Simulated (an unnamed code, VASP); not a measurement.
# How long does r²SCAN take for SrHfBr6?

The system is a crystal of composition SrHfBr6. A relaxation of cell and atoms at the r²SCAN+rVV10 level (8 atoms, 4×4×4 k mesh) needed 1.9 min in the unnamed code, on 4 threads of an Arm Neoverse V1.

Starting cell: 8 atoms, space group R-3m, edges of 7.921 Å, angles of 110.6°, 45.75 Å³ per atom. Relaxation of cell and atoms, run with the unnamed code. Settings: plane waves to 500 eV with PAW; a 4×4×4 k mesh; no spin polarisation. r²SCAN+rVV10 took 1.9 min on 4 threads of an Arm Neoverse V1. Result: relaxed volume 41.70 Å³/atom, gap 3.29 eV.

The cell is the same as at the start above. Single point with forces, stress and fields on a grid, computed with VASP 6.6.1. Settings: plane waves to 520 eV with PAW (Br, Hf_pv, Sr_sv); a 4×4×4 k mesh; no spin polarisation; PBEsol. Result: gap 2.88 eV, pressure −0.1 GPa, largest force 0.046 eV/Å.

The r²SCAN+rVV10 run was launched with `dft run input.yaml --threads 4 --pin off --max-ram 4608MiB --backend cpu --events-out ev --progress --plain --runs-dir out`.

Times are wall-clock times, each measured once on a host shared with other jobs, which makes it rough. The unnamed code was a development build of December 2026, and later builds may differ in speed. Gaps are read on the k mesh, which can miss the band edges. Results belong to these settings; their convergence is not shown here.
